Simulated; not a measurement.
Timings for Y2CN2O2: PBE, HSE06 and more

The system is a crystal of composition Y2CN2O2. A run at the HSE06 level (7 atoms, 6×6×2 k mesh) finished in 72 s, on 4 threads of an Arm Neoverse V1. Every run below took under five minutes.

Cell: 7 atoms, space group P-3m1, edges of 3.707, 3.707 and 8.181 Å, angles of 90°, 90° and 120°, 13.91 Å³ per atom. Single points with forces, stress and bands on a path, run with an electronic-structure code. Settings: no spin polarisation. Hardware for each run: 4 threads of an Arm Neoverse V1.

Method  Basis        k mesh   Gap (eV)  Pressure (GPa)  Largest force (eV/Å)  Wall time  Notes
PBE     PAW, 420 eV  12×12×4  4.05      2.5             0.573                 5.3 s
r²SCAN  PAW, 500 eV  12×12×4  4.38      0.0             0.002                 8.6 s
HSE06   PAW, 420 eV  6×6×2    5.21      −1.1            0.406                 72 s       also fields on a grid
PBE0    PAW, 420 eV  6×6×2    5.95      −1.1            0.426                 71 s

No ratio to PBE is drawn for r²SCAN, HSE06 or PBE0, since the runs differ in settings.

Starting cell: 7 atoms, space group P-3m1, edges of 3.699, 3.699 and 8.169 Å, angles of 90°, 90° and 120°, 13.83 Å³ per atom. Relaxations of cell and atoms, run with an electronic-structure code. Settings: no spin polarisation.

Method  Basis        k mesh   Relaxed volume (Å³/atom)  Gap (eV)  Wall time  Hardware                             Notes
PBE     PAW, 420 eV  12×12×4  14.13                     4.02      27 s       4 threads, Arm Neoverse V1           also fields on a grid
r²SCAN  PAW, 500 eV  6×6×4    13.91                     4.38      60 s       1 thread, virtual AMD Turin (Zen 5)

No ratio is drawn from the two times, since the runs differ in hardware and settings.

The HSE06 run was launched with:
    dft run input.yaml --threads 4 --pin off --max-ram 5529MiB --backend cpu --events-out ev --progress --plain --runs-dir out

Each time is the wall time of a single run on a host shared with other jobs, which makes it rough. The times of the program are those of a development build of December 2026. Gaps are read on the k mesh, which can miss the band edges. Results belong to these settings; their convergence is not shown here.
